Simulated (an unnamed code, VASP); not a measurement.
# What r²SCAN cost for CaTa2N4

The system is a crystal of composition CaTa2N4. A relaxation of cell and atoms at the r²SCAN+rVV10 level (7 atoms, 8×8×6 k mesh) needed 1.7 min in the unnamed code, on 4 threads of an Arm Neoverse V1.

Starting cell: 7 atoms, space group C2/m, edges of 6.327, 6.327 and 5.297 Å, angles of 113.3°, 113.3° and 28.7°, 13.26 Å³ per atom. Relaxation of cell and atoms, run with the unnamed code. Settings: plane waves to 500 eV with PAW; an 8×8×6 k mesh; no spin polarisation. r²SCAN+rVV10 took 1.7 min on 4 threads of an Arm Neoverse V1. Result: relaxed volume 13.34 Å³/atom, gap 2.04 eV.

The cell is the same as at the start above. Single point with forces and stress, run with VASP 6.6.1. Settings: plane waves to 520 eV with PAW (Ca_sv, N, Ta_pv); a 6×6×4 k mesh; no spin polarisation. PBEsol result: gap 1.64 eV, pressure 0.8 GPa, largest force 0.068 eV/Å.

The r²SCAN+rVV10 run was launched with `dft run input.yaml --threads 4 --pin off --max-ram 4608MiB --backend cpu --events-out ev --progress --plain --runs-dir out`.

Each time is the wall time of a single run on a shared host, where other jobs can slow it. The unnamed code was a development build of December 2026, and later builds may differ in speed. Gaps are read on the k mesh, which can miss the band edges. Results belong to these settings; their convergence is not shown here.
